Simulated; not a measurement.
# The cost of calculations on C25H22S5

C25H22S5 (SMILES Cc1csc(-c2sc(-c3sc(-c4sc(-c5sccc5C)cc4C)cc3C)cc2C)c1) has 52 atoms, and is taken here as neutral and with spin multiplicity 1. A run at the RPA@PBE/def2-SVP level (550 basis functions) took 13 s, on one NVIDIA H100 GPU and 2 threads of an AMD EPYC 7R13 (Zen 3), building on an earlier run. Every run below took under a minute.

Neighbour distances: C–S 1.72 to 1.75 Å, C–C 1.37 to 1.50 Å, C–H 1.09 to 1.10 Å. Single points, run with an electronic-structure code. Settings: no search from other starts. Each one ran with one NVIDIA H100 GPU and 2 threads of an AMD EPYC 7R13 (Zen 3).

| Method | Basis | Energy (hartree) | Correlation energy (hartree) | HOMO–LUMO gap (eV) | Dipole (D) | Wall time | Notes |
| --- | --- | --- | --- | --- | --- | --- | --- |
| BLYP-D4 | def2-TZVP (1092 functions) | −2957.01485 | – | 1.72 | – | 9.0 s | density fitting; started from an earlier run |
| PBE-D4 | def2-TZVP (1092 functions) | −2955.29034 | – | 1.74 | – | 12 s | density fitting; started from an earlier run |
| B97M-V | def2-TZVP (1092 functions) | −2956.86508 | – | 1.87 | – | 14 s | density fitting; started from an earlier run |
| r²SCAN-D4 | def2-TZVP (1092 functions) | −2956.63772 | – | 1.86 | 0.78 | 17 s | density fitting; started from an earlier run; also forces |
| HF | STO-3G (192 functions) | −2913.83654 | – | 8.20 | – | 3.8 s |  |
| B3LYP-D4 | def2-TZVP (1092 functions) | −2957.49288 | – | 2.73 | – | 11 s | density fitting; started from an earlier run |
| PBE0-D4 | def2-TZVP (1092 functions) | −2955.51854 | – | 3.01 | 0.75 | 20 s | density fitting; started from an earlier run; also forces |
| MP2 | def2-SVP (550 functions) | −2949.77866 | −4.01644 | – | – | 15 s | 50 frozen orbitals; started from an earlier run |
| RPA@PBE | def2-SVP (550 functions) | −2951.77262 | −6.23640 | – | – | 13 s | 50 frozen orbitals; started from an earlier run |

No ratio to PBE-D4/def2-TZVP is drawn for the higher levels, because of different settings or a start from an earlier run.

The RPA@PBE/def2-SVP run was launched with `dft run in.yaml --threads 2 --pin off --events-out ev --progress --plain --max-ram 32768MiB --backend cuda --devices 0, --max-vram 18GiB`.

Times are wall-clock times, each measured once on a shared host, where other jobs can slow it. Other jobs may have used the GPU too. The times of the program are those of a development build of December 2026. Results belong to these settings; their convergence is not shown here.
